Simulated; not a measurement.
# C5H2N2O2 at 2 levels of theory: results, times and hardware

C5H2N2O2 (SMILES N#Cc1oncc1C=O) has 11 atoms, and is taken here as neutral and with spin multiplicity 1. A run at the r²SCAN-D4/def2-SVP level (136 basis functions) took 1.9 s, on 4 threads of an Arm Neoverse V1.

Neighbour distances include: N–O 1.34 Å, C–O 1.20 to 1.34 Å, C–N 1.14 to 1.30 Å, C–C 1.39 to 1.46 Å. Single points, run with an electronic-structure code. Hardware for each run: 4 threads of an Arm Neoverse V1.

| Method | Basis | Energy (hartree) | Wall time | Notes |
| --- | --- | --- | --- | --- |
| r²SCAN-D4 | def2-SVP (136 functions) | −451.01075 | 1.9 s | no search from other starts |
| HF | STO-3G (47 functions) | −443.25543 | 0.22 s |  |

No cost ratio is given, since the runs differ in settings.

The r²SCAN-D4/def2-SVP run was launched with `dft run input.yaml --threads 4 --pin off --max-ram 7830MiB --events-out events.jsonl --progress --plain --runs-dir runs`.

Each time is the wall time of a single run on a host shared with other jobs, which makes it rough. The program was a development build of December 2026, and later builds may differ in speed. Unless noted, its times include a search for a lower state from other starts. Results belong to these settings; their convergence is not shown here.
